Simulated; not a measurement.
What HF and r²SCAN cost for C2H5MgSi

C2H5MgSi has 9 atoms, and is taken here with a charge of +1 and with spin multiplicity 1. A run at the r²SCAN-D4/def2-SVP level (89 basis functions) took 1.7 s, on 2 threads of an Arm Neoverse V2. Every run below took under ten seconds.

Neighbour distances include: Si–C 1.91 Å, Mg–C 2.30 to 2.44 Å, C–C 1.21 Å, Si–H 1.46 to 1.49 Å. Single points, run with an electronic-structure code. Hardware for each run: 2 threads of an Arm Neoverse V2.

Method     Basis                    Energy (hartree)  Wall time  Notes
r²SCAN-D4  def2-SVP (89 functions)  −568.12404        1.7 s      no search from other starts
HF         STO-3G (33 functions)    −560.23811        0.10 s

No ratio is drawn from the two times, since the runs differ in settings.

The r²SCAN-D4/def2-SVP run was launched with:
    dft run input.yaml --threads 2 --pin off --max-ram 4350MiB --events-out events.jsonl --progress --plain --runs-dir runs

Times are wall-clock times, each measured once on a shared host, where other jobs can slow it. The program was a development build of December 2026, and later builds may differ in speed. Unless noted, its times include a search for a lower state from other starts. The results hold for the settings shown, and need not be converged.
